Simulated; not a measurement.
What PBE and r²SCAN cost for Li2CAsPO7

The system is a periodic cell of composition Li2CAsPO7. A run at the r²SCAN level (24 atoms, 5×4×3 k mesh) finished in 98 s, on 1 thread of an Intel Xeon Platinum 8488C (Sapphire Rapids).

Cell: 24 atoms, space group P2_1/m, edges of 5.097, 6.542 and 8.943 Å, angles of 90°, 93.9° and 90°, 12.40 Å³ per atom. Single points with forces, stress, populations and field gradients, computed with an electronic-structure code. Settings: a 5×4×3 k mesh; no spin polarisation. Each run used 1 thread of an Intel Xeon Platinum 8488C (Sapphire Rapids).

Method  Basis        Gap (eV)  Pressure (GPa)  Largest force (eV/Å)  Wall time  Notes
PBE     PAW, 420 eV  4.36      −0.2            0.408                 53 s
r²SCAN  PAW, 500 eV  4.75      −4.6            1.010                 98 s       also fields on a grid

No ratio is drawn from the two times, since the runs differ in settings.

The r²SCAN run was launched with:
    dft run input.yaml --threads 1 --pin off --max-ram 2560MiB --backend cpu --events-out ev --progress --plain --runs-dir out

Times are wall-clock times, each measured once on a host shared with other jobs, which makes it rough. The program was a development build of December 2026, and later builds may differ in speed. Gaps are read on the k mesh, which can miss the band edges. The results hold for the settings shown, and need not be converged.
